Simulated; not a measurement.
# How long does r²SCAN take for BGeH3O2?

BGeH3O2 (SMILES B[O][Ge][OH]) has 7 atoms, and is taken here as neutral and with spin multiplicity 1. A run at the r²SCAN-D4/def2-SVP level (89 basis functions) took 0.94 s, on 2 threads of an Intel Xeon Platinum 8488C (Sapphire Rapids). Every run below took under ten seconds.

Neighbour distances: Ge–O 1.76 to 1.78 Å, B–O 1.32 Å, O–H 0.96 Å, B–H 1.18 Å. Single points, computed with an electronic-structure code. Each one ran with 2 threads of an Intel Xeon Platinum 8488C (Sapphire Rapids).
- r²SCAN-D4 (def2-SVP, 89 functions; no search from other starts): 0.94 s; energy −2253.67874 hartree, HOMO–LUMO gap 4.46 eV
- HF (STO-3G, 36 functions): 0.16 s; energy −2225.61030 hartree

No ratio is drawn from the two times, since the runs differ in settings.

The r²SCAN-D4/def2-SVP run was launched with `dft run input.yaml --threads 2 --pin off --max-ram 4350MiB --events-out events.jsonl --progress --plain --runs-dir runs`.

Times are wall-clock times, each measured once on a shared host, where other jobs can slow it. The times of the program are those of a development build of December 2026. Unless noted, its times include a search for a lower state from other starts. Results belong to these settings; their convergence is not shown here.
